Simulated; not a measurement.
# C3H11Si2: results and run times by method

C3H11Si2 has 16 atoms, and is taken here with a charge of +1 and with spin multiplicity 1. A run at the CCSD(T)/def2-SVP level (133 basis functions) needed 17 s, on 2 threads of an Arm Neoverse V2. Every run below took under a minute.

Neighbour distances: Si–Si 2.53 Å, Si–C 1.84 to 1.87 Å, Si–H 1.48 to 1.63 Å, C–H 1.10 Å. Single points, computed with an electronic-structure code. Each one ran with 2 threads of an Arm Neoverse V2.

| Method | Basis | Energy (hartree) | Correlation energy (hartree) | HOMO–LUMO gap (eV) | Wall time | Notes |
| --- | --- | --- | --- | --- | --- | --- |
| PBE0 | def2-SVPD (196 functions) | −699.02797 | – | 7.85 | 7.2 s | also forces |
| MP2 | def2-TZVPP (331 functions) | −698.48484 | −0.76461 | – | 9.6 s | 13 frozen orbitals |
| CCSD(T) | def2-SVP (133 functions) | −698.09810 | −0.71955 | – | 17 s | 13 frozen orbitals |

No ratio to PBE0/def2-SVPD is drawn for MP2/def2-TZVPP or CCSD(T)/def2-SVP, since the runs differ in settings.

The CCSD(T)/def2-SVP run was launched with `dft run input.yaml --threads 2 --pin off --max-ram 4350MiB --events-out events.jsonl --progress --plain --runs-dir runs`.

Each time is the wall time of a single run on a shared host, where other jobs can slow it. The program was a development build of December 2026, and later builds may differ in speed. Unless noted, its times include a search for a lower state from other starts. The results hold for the settings shown, and need not be converged.
